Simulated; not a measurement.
# The cost of calculations on NaSi15C15

The system is a supercell of composition NaSi15C15 with a charge of +2 per cell. A run at the HSE06 level (31 atoms, 1×1×1 shifted k mesh) took 22 s, on one NVIDIA H100 GPU and 2 threads of an AMD EPYC 7R13 (Zen 3), building on an earlier run. Every run below took under a minute.

Cell: 31 atoms, edges of 6.188, 6.188 and 10.129 Å, angles of 90°, 90° and 120°, 10.83 Å³ per atom. Single points with forces, run with an electronic-structure code. Settings: a 1×1×1 shifted k mesh; spin-polarised; total moment held. Each run used one NVIDIA H100 GPU and 2 threads of an AMD EPYC 7R13 (Zen 3).
- LDA (plane waves to 420 eV with PAW (an earlier set)): 2.0 s; gap 0.42 eV, largest force 0.161 eV/Å, net moment 1.00 μB
- PBE (plane waves to 550 eV with PAW (an earlier set)): 2.0 s; gap 0.57 eV, largest force 0.013 eV/Å, net moment 1.00 μB
- r²SCAN (plane waves to 500 eV with PAW (an earlier set)): 2.6 s; gap 0.91 eV, largest force 0.263 eV/Å, net moment 1.00 μB
- HSE06 (plane waves to 420 eV with PAW (an earlier set); started from an earlier run; also populations, field gradients and analysis of states): 22 s; largest force 0.404 eV/Å

No ratio to PBE is drawn for r²SCAN or HSE06, since the runs differ in settings. At one k point in this cell, the results of HSE06 may be off.

Each time is the wall time of a single run on a host shared with other jobs, which makes it rough. Other jobs may have used the GPU too. The times of the program are those of a development build of December 2026. With spin, its times can include a search for a lower state. Gaps lie between the cell's highest filled and lowest empty level on the k mesh. The 1×1×1 mesh is coarse, and a denser one would cost more. Results belong to these settings; their convergence is not shown here.
